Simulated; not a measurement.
# The cost of calculations on SiPH2O2

SiPH2O2 (SMILES O[Si]O[PH]) has 6 atoms, and is taken here as neutral and with spin multiplicity 2. A run at the CCSD(T)/def2-SVP level (74 basis functions) needed 28 s, on 1 thread of an AMD EPYC (Zen 3). Every run below took under a minute.

Neighbour distances: P–O 1.66 Å, Si–O 1.66 to 1.70 Å, P–H 1.44 Å, O–H 0.97 Å. Single points, run with an electronic-structure code. Settings: unrestricted. Hardware for each run: 1 thread of an AMD EPYC (Zen 3).
- PBE0 (def2-TZVPD, 184 functions; also forces): 29 s; energy −782.21074 hartree, dipole 1.33 D
- MP2 (def2-TZVPP, 174 functions; 12 frozen orbitals): 37 s; energy −781.40649 hartree, correlation energy −0.69718 hartree
- CCSD(T) (def2-SVP, 74 functions; 12 frozen orbitals): 28 s; energy −780.87601 hartree, correlation energy −0.59254 hartree

No ratio to PBE0/def2-TZVPD is drawn for MP2/def2-TZVPP or CCSD(T)/def2-SVP, since the runs differ in settings.

Another geometry was used too. Neighbour distances: P–O 1.61 Å, Si–O 1.61 to 1.65 Å, P–H 1.42 Å, O–H 0.96 Å. Single point, run with an electronic-structure code. Settings: def2-SVP (74 functions); unrestricted; no search from other starts. r²SCAN-D4 took 8.1 s on 1 thread of an AMD EPYC (Zen 3). Result: energy −782.07270 hartree.

The CCSD(T)/def2-SVP run was launched with `dft run input.yaml --threads 1 --pin off --max-ram 2610MiB --events-out events.jsonl --progress --plain --runs-dir runs`.

Times are wall-clock times, each measured once on a host shared with other jobs, which makes it rough. The program was a development build of December 2026, and later builds may differ in speed. Unless noted, its times include a search for a lower state from other starts. The results hold for the settings shown, and need not be converged.
